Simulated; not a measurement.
# Timings for Cd2Te: PBE, RPA@PBE and more

Cd2Te has 3 atoms, and is taken here as neutral and with spin multiplicity 3, which need not be its ground state. A run at the RPA@PBE/def2-TZVP level (130 basis functions) needed 5.5 s, on 4 threads of an Arm Neoverse V1, building on an earlier run. Every run below took under a minute.

Neighbour distances: Cd–Te 2.79 Å. Single points, computed with an electronic-structure code. Settings: def2-TZVP (130 functions); unrestricted; no search from other starts; core potential; started from an earlier run. Each one ran with 4 threads of an Arm Neoverse V1.

| Method | Energy (hartree) | Correlation energy (hartree) | Wall time | Notes |
| --- | --- | --- | --- | --- |
| PBE-D4 | −603.60678 | – | 2.0 s |  |
| B97M-V | −603.57005 | – | 9.5 s |  |
| r²SCAN-D4 | −603.81869 | – | 4.9 s |  |
| LC-ωPBE | −603.64596 | – | 3.0 s |  |
| PBE0-D4 | −603.60094 | – | 3.4 s |  |
| ωB97M-V | −603.43506 | – | 10 s |  |
| B2PLYP | −603.13037 | – | 5.0 s | 4 frozen orbitals |
| MP2 | −602.22420 | −1.42608 | 3.0 s | 4 frozen orbitals |
| RPA@PBE | −602.58167 | −1.84231 | 5.5 s | 4 frozen orbitals |

No ratio to PBE-D4 is drawn for the higher levels, because of a start from an earlier run.

The RPA@PBE run was launched with `dft run in.yaml --threads 4 --pin off --events-out ev --progress --plain --max-ram 3916MiB`.

Times are wall-clock times, each measured once on a host shared with other jobs, which makes it rough. The times of the program are those of a development build of December 2026. Results belong to these settings; their convergence is not shown here.
